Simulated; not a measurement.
As3Se at 9 levels of theory: results, times and hardware

As3Se has 4 atoms, and is taken here with a charge of +1 and with spin multiplicity 1. A run at the CCSD(T)/def2-SVP level (128 basis functions) finished in 7.5 s, on 4 threads of an Arm Neoverse V1, building on an earlier run. Every run below took under ten seconds.

Neighbour distances: As–Se 2.45 Å, As–As 2.47 Å. Single points, run with an electronic-structure code. Settings: no search from other starts. Each run used 4 threads of an Arm Neoverse V1.

Method     Basis                      Energy (hartree)  Correlation energy (hartree)  HOMO–LUMO gap (eV)  Wall time  Notes
PBE-D4     def2-TZVP (192 functions)  −9107.68935       –                             3.82                2.1 s      started from an earlier run
r²SCAN-D4  def2-TZVP (192 functions)  −9108.99022       –                             4.13                6.0 s      started from an earlier run; also forces
HF         def2-TZVP (192 functions)  −9102.27542       –                             10.79               3.5 s      started from an earlier run
B3LYP-D4   6-31G (108 functions)      −9107.67752       –                             5.16                1.9 s
BHLYP-D4   def2-TZVP (192 functions)  −9108.96077       –                             7.24                5.5 s      started from an earlier run
PBE0-D4    def2-TZVP (192 functions)  −9107.93814       –                             5.56                7.0 s      started from an earlier run
MP2        def2-TZVP (192 functions)  −9103.31440       −1.03898                      –                   5.5 s      36 frozen orbitals; started from an earlier run
RPA@PBE    def2-TZVP (192 functions)  −9103.68648       −1.49073                      –                   4.5 s      36 frozen orbitals; started from an earlier run
CCSD(T)    def2-SVP (128 functions)   −9102.06527       −0.93703                      –                   7.5 s      36 frozen orbitals; started from an earlier run

No ratio to PBE-D4/def2-TZVP is drawn for the higher levels, because of different settings or a start from an earlier run.

The CCSD(T)/def2-SVP run was launched with:
    dft run in.yaml --threads 4 --pin off --events-out ev --progress --plain --max-ram 4787MiB

Each time is the wall time of a single run on a shared host, where other jobs can slow it. The times of the program are those of a development build of December 2026. The results hold for the settings shown, and need not be converged.
